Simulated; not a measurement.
# Timings for C7H4: PBE, CCSD(T) and more

C7H4 has 11 atoms, and is taken here as neutral and with spin multiplicity 1. A run at the CCSD(T)/def2-TZVP level (241 basis functions) needed 4.6 min, on 4 threads of an Intel Xeon Platinum 8259CL (Cascade Lake), building on an earlier run. Every run below took under five minutes.

Neighbour distances: C–C 1.28 to 1.48 Å, C–H 1.09 to 1.10 Å. Single points, computed with an electronic-structure code. Settings: def2-TZVP (241 functions); no search from other starts; started from an earlier run. Each run used 4 threads of an Intel Xeon Platinum 8259CL (Cascade Lake).

| Method | Energy (hartree) | Correlation energy (hartree) | HOMO–LUMO gap (eV) | Dipole (D) | Wall time | Notes |
| --- | --- | --- | --- | --- | --- | --- |
| PBE-D4 | −268.69995 | – | 1.79 | 0.33 | 2.6 s | also forces |
| r²SCAN-D4 | −268.87100 | – | 2.02 | – | 3.3 s |  |
| CAM-B3LYP-D4 | −268.87018 | – | 6.01 | – | 3.4 s |  |
| PBE0-D4 | −268.70150 | – | 3.67 | – | 3.5 s |  |
| ωB97M-V | −268.91719 | – | 7.83 | – | 7.0 s |  |
| RPA@PBE | −268.87520 | −1.69278 | – | – | 5.5 s | 7 frozen orbitals |
| CCSD(T) | −268.41732 | −1.17071 | – | – | 4.6 min | 7 frozen orbitals |

No ratio to PBE-D4 is drawn for the higher levels, since the runs differ in settings.

The CCSD(T) run was launched with `dft run in.yaml --threads 4 --pin off --events-out ev --progress --plain --max-ram 4787MiB`.

Each time is the wall time of a single run on a shared host, where other jobs can slow it. The program was a development build of December 2026, and later builds may differ in speed. Results belong to these settings; their convergence is not shown here.
